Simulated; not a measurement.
# What r²SCAN and CCSD(T) cost for C4H6FN

C4H6FN (SMILES C=CC(F)=CN) has 12 atoms, and is taken here as neutral and with spin multiplicity 1. A run at the CCSD(T)/def2-SVP level (114 basis functions) needed 21 s, on 2 threads of an Arm Neoverse V2. Every run below took under a minute.

Neighbour distances include: C–F 1.36 Å, C–N 1.38 Å, C–C 1.35 to 1.44 Å, N–H 1.01 to 1.02 Å. Single points, run with an electronic-structure code. Each run used 2 threads of an Arm Neoverse V2.

| Method | Basis | Energy (hartree) | Correlation energy (hartree) | Wall time | Notes |
| --- | --- | --- | --- | --- | --- |
| MP2 | def2-TZVPP (270 functions) | −310.03182 | −1.09959 | 9.0 s | 6 frozen orbitals |
| CCSD(T) | def2-SVP (114 functions) | −309.52762 | −0.95785 | 21 s | 6 frozen orbitals |

No ratio is drawn from the two times, since the runs differ in settings.

Another geometry was used too. Neighbour distances include: C–F 1.37 Å, C–N 1.38 Å, C–C 1.33 to 1.44 Å, N–H 1.01 Å. Single point, computed with an electronic-structure code. Settings: def2-SVP (114 functions); no search from other starts. r²SCAN-D4 took 2.1 s on 2 threads of an Arm Neoverse V2. Result: energy −310.18287 hartree, HOMO–LUMO gap 3.52 eV.

The CCSD(T)/def2-SVP run was launched with `dft run input.yaml --threads 2 --pin off --max-ram 5220MiB --events-out events.jsonl --progress --plain --runs-dir runs`.

Times are wall-clock times, each measured once on a host shared with other jobs, which makes it rough. The times of the program are those of a development build of December 2026. Unless noted, its times include a search for a lower state from other starts. Results belong to these settings; their convergence is not shown here.
